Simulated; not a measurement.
The cost of calculations on CH2OSi2

CH2OSi2 (SMILES O=[SiH]C=[Si]) has 6 atoms, and is taken here as neutral and with spin multiplicity 1. A run at the CCSD(T)/def2-TZVP level (148 basis functions) finished in 14 s, on 1 thread of an Intel Xeon 6975P-C (Granite Rapids). Every run below took under a minute.

Neighbour distances: Si–O 1.54 Å, Si–C 1.72 to 1.83 Å, Si–H 1.49 Å, C–H 1.09 Å. Single points, run with an electronic-structure code. Each one ran with 1 thread of an Intel Xeon 6975P-C (Granite Rapids).

Method   Basis                       Energy (hartree)  Correlation energy (hartree)  HOMO–LUMO gap (eV)  Dipole (D)  Wall time  Notes
PBE0     def2-TZVPD (181 functions)  −693.14772        –                             4.02                6.00        4.2 s      also forces
CCSD(T)  def2-TZVP (148 functions)   −692.40995        −0.64826                      –                   –           14 s       12 frozen orbitals

No cost ratio is given, since the runs differ in settings.

Another geometry was used too. Neighbour distances: Si–O 1.51 Å, Si–C 1.77 to 1.85 Å, Si–H 1.47 Å, C–H 1.09 Å. Single point, run with an electronic-structure code. Settings: def2-SVP (74 functions); no search from other starts. r²SCAN-D4 took 0.86 s on 1 thread of an Intel Xeon 6975P-C (Granite Rapids). Result: energy −693.05877 hartree.

The CCSD(T)/def2-TZVP run was launched with:
    dft run input.yaml --threads 1 --pin off --max-ram 2610MiB --events-out events.jsonl --progress --plain --runs-dir runs

Times are wall-clock times, each measured once on a host shared with other jobs, which makes it rough. The times of the program are those of a development build of December 2026. Unless noted, its times include a search for a lower state from other starts. Results belong to these settings; their convergence is not shown here.
